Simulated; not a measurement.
# How long does r²SCAN take for In2H4Cl2?

In2H4Cl2 has 8 atoms, and is taken here as neutral and with spin multiplicity 1. A run at the r²SCAN-D4/def2-SVP level (108 basis functions) finished in 4.2 s, on 2 threads of an Arm Neoverse N1.

Neighbour distances: In–Cl 2.88 Å, Cl–H 1.29 to 1.30 Å. No bond of normal length joins its 5 pieces, which come within 2.46 Å. Single points, computed with an electronic-structure code. Each one ran with 2 threads of an Arm Neoverse N1.

| Method | Basis | Energy (hartree) | HOMO–LUMO gap (eV) | Wall time | Notes |
| --- | --- | --- | --- | --- | --- |
| r²SCAN-D4 | def2-SVP (108 functions) | −1302.80995 | 2.84 | 4.2 s | no search from other starts; core potential |
| HF | STO-3G (76 functions) | −12276.91096 | – | 2.0 s |  |

No ratio is drawn from the two times, since the runs differ in settings.

The r²SCAN-D4/def2-SVP run was launched with `dft run input.yaml --threads 2 --pin off --max-ram 5220MiB --events-out events.jsonl --progress --plain --runs-dir runs`.

Times are wall-clock times, each measured once on a shared host, where other jobs can slow it. The times of the program are those of a development build of December 2026. Unless noted, its times include a search for a lower state from other starts. The results hold for the settings shown, and need not be converged.
